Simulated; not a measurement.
# How long does B3LYP take for C28H28MoN4O?

C28H28MoN4O has 62 atoms, and is taken here as neutral and with spin multiplicity 3, which need not be its ground state. A run at the B3LYP-D4/def2-SVP level (633 basis functions) finished in 9.0 s, on one NVIDIA H100 GPU and 2 threads of an AMD EPYC 7R13 (Zen 3), building on an earlier run. Every run below took under a minute.

Neighbour distances include: Mo–O 1.69 Å, Mo–N 2.10 to 2.11 Å, C–N 1.39 to 1.40 Å, C–C 1.38 to 1.50 Å. Single points, computed with an electronic-structure code. Settings: unrestricted; no search from other starts. Each one ran with one NVIDIA H100 GPU and 2 threads of an AMD EPYC 7R13 (Zen 3).

| Method | Basis | Energy (hartree) | Wall time | Notes |
| --- | --- | --- | --- | --- |
| PBE-D4 | def2-SVP (633 functions) | −1443.94831 | 8.5 s | density fitting; core potential; started from an earlier run |
| B97M-V | def2-SVP (633 functions) | −1445.51067 | 19 s | density fitting; core potential; started from an earlier run |
| r²SCAN-D4 | def2-SVP (633 functions) | −1444.80895 | 19 s | density fitting; core potential; started from an earlier run |
| HF | STO-3G (220 functions) | −5288.79783 | 6.5 s |  |
| B3LYP-D4 | def2-SVP (633 functions) | −1445.66717 | 9.0 s | density fitting; core potential; started from an earlier run |
| BHLYP-D4 | def2-SVP (633 functions) | −1444.59999 | 18 s | density fitting; core potential; started from an earlier run |
| PBE0-D4 | def2-SVP (633 functions) | −1443.98691 | 8.6 s | density fitting; core potential; started from an earlier run |

No ratio to PBE-D4/def2-SVP is drawn for the higher levels, because of a start from an earlier run. ⟨S²⟩ of the unrestricted determinant reaches 5.04, against 2.00 for a pure spin state.

The B3LYP-D4/def2-SVP run was launched with `dft run in.yaml --threads 2 --pin off --events-out ev --progress --plain --max-ram 22528MiB --backend cuda --devices 0, --max-vram 18GiB`.

Times are wall-clock times, each measured once on a shared host, where other jobs can slow it. Other jobs may have used the GPU too. The program was a development build of December 2026, and later builds may differ in speed. The results hold for the settings shown, and need not be converged.
